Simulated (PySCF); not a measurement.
# The cost of calculations on HoNH3Cl3

HoNH3Cl3 has 8 atoms, and is taken here as neutral and with spin multiplicity 1. A run at the r²SCAN level (116 basis functions) finished in 11 s in PySCF, on 2 threads of an Arm Neoverse V1, building on an earlier run. Every run below took under a minute.

Neighbour distances: Ho–Cl 2.49 Å, Ho–N 2.45 Å, N–H 1.03 Å. Single points with forces, run with PySCF 2.14.0. Settings: Ho lcecp-1-SVP with ECP56, Cl def2-SVP, N def2-SVP, H def2-SVP (116 functions); density fitting; 10 f electrons in the core, outside the multiplicity; started from an earlier run. Each run used 2 threads of an Arm Neoverse V1.
- BLYP: 7.7 s; energy −1474.59241 hartree, HOMO–LUMO gap 5.00 eV, dipole 5.52 D
- BP86: 7.2 s; energy −1474.85291 hartree, HOMO–LUMO gap 5.37 eV, dipole 5.58 D
- M06-L: 12 s; energy −1474.68640 hartree, HOMO–LUMO gap 6.18 eV, dipole 5.50 D
- r²SCAN: 11 s; energy −1474.57210 hartree, HOMO–LUMO gap 6.12 eV, dipole 5.62 D

No ratio to BLYP is drawn for M06-L or r²SCAN, because of a start from an earlier run.

The r²SCAN run was launched with `OMP_NUM_THREADS=2 python run.py`.

Times are wall-clock times, each measured once on a shared host, where other jobs can slow it. The results hold for the settings shown, and need not be converged.
